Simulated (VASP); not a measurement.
# The cost of calculations on VO2F

The system is a crystal of composition VO2F. A run at the r²SCAN level (16 atoms, 5×5×3 k mesh) took 40 min in VASP, with 1 MPI rank on an AMD EPYC 7R13 (Zen 3).

Cell: 16 atoms, space group P2_12_12_1, edges of 5.063, 5.113 and 8.425 Å, angles of 90°, 13.63 Å³ per atom. Single points with forces, stress and field gradients, computed with VASP 6.6.1. Settings: a 5×5×3 k mesh; no spin polarisation.

| Method | Basis | Gap (eV) | Pressure (GPa) | Largest force (eV/Å) | Wall time | Hardware |
| --- | --- | --- | --- | --- | --- | --- |
| PBE | PAW (F, O, V_sv), 520 eV | 1.71 | −3.7 | 0.892 | 8.6 min | 1 MPI rank, Intel Xeon Platinum 8375C (Ice Lake) |
| r²SCAN | PAW (F, O, V_sv), 580 eV | 1.96 | −8.2 | 1.162 | 40 min | 1 MPI rank, AMD EPYC 7R13 (Zen 3) |

No ratio is drawn from the two times, since the runs differ in hardware and settings. The forces show that the atoms are well away from equilibrium. The time of r²SCAN includes a first step with PBE, which took 13 min. A busy host probably lengthened the run of r²SCAN.

Each step of the r²SCAN run was launched with `mpirun -np 1 vasp_std > vasp.out`.

Times are wall-clock times, each measured once on a shared host, where other jobs can slow it. Gaps are read on the k mesh, which can miss the band edges. Results belong to these settings; their convergence is not shown here.
